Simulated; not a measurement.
# What PBE and PBE0 cost for Ga2Se4

Ga2Se4 has 6 atoms, and is taken here as neutral and with spin multiplicity 1. A run at the PBE0-D4/def2-TZVPD level (336 basis functions) needed 25 s, on 4 threads of an Intel Xeon 6975P-C (Granite Rapids). Every run below took under a minute.

Neighbour distances: Ga–Se 2.28 to 2.40 Å, Ga–Ga 3.00 Å. Single points, computed with an electronic-structure code. Settings: def2-TZVPD (336 functions); no search from other starts. Hardware for each run: 4 threads of an Intel Xeon 6975P-C (Granite Rapids).

| Method | Energy (hartree) | HOMO–LUMO gap (eV) | Wall time | Notes |
| --- | --- | --- | --- | --- |
| PBE-D4 | −13454.10457 | – | 7.5 s | started from an earlier run |
| PBE0-D4 | −13454.45429 | 0.78 | 25 s |  |
| r²SCAN0-D4 | −13455.93268 | 0.78 | 26 s | started from an earlier run |

No ratio to PBE-D4 is drawn for PBE0-D4 or r²SCAN0-D4, because of different settings or a start from an earlier run.

The PBE0-D4 run was launched with `dft run in.yaml --threads 4 --pin off --events-out ev --progress --plain --max-ram 4787MiB`.

Each time is the wall time of a single run on a host shared with other jobs, which makes it rough. The times of the program are those of a development build of December 2026. Results belong to these settings; their convergence is not shown here.
